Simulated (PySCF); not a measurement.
# Timings for YI2: BP86 and B3LYP

YI2 has 3 atoms, and is taken here with a charge of +1 and with spin multiplicity 1. A run at the B3LYP level (83 basis functions) needed 4.4 s in PySCF, on 2 threads of an Intel Xeon Platinum 8259CL (Cascade Lake), building on an earlier run. Every run below took under ten seconds.

Neighbour distances: Y–I 2.70 Å. Single points with forces, run with PySCF 2.14.0. Settings: Y def2-SVP with ECP28, I def2-SVP with ECP28 (83 functions); density fitting; started from an earlier run. Hardware for each run: 2 threads of an Intel Xeon Platinum 8259CL (Cascade Lake).

| Method | Energy (hartree) | HOMO–LUMO gap (eV) | Wall time |
| --- | --- | --- | --- |
| BP86 | −633.91836 | 2.73 | 5.6 s |
| B3LYP | −633.79794 | 3.72 | 4.4 s |

No ratio is drawn from the two times, because of a start from an earlier run.

The B3LYP run was launched with `OMP_NUM_THREADS=2 python run.py`.

Each time is the wall time of a single run on a host shared with other jobs, which makes it rough. The results hold for the settings shown, and need not be converged.
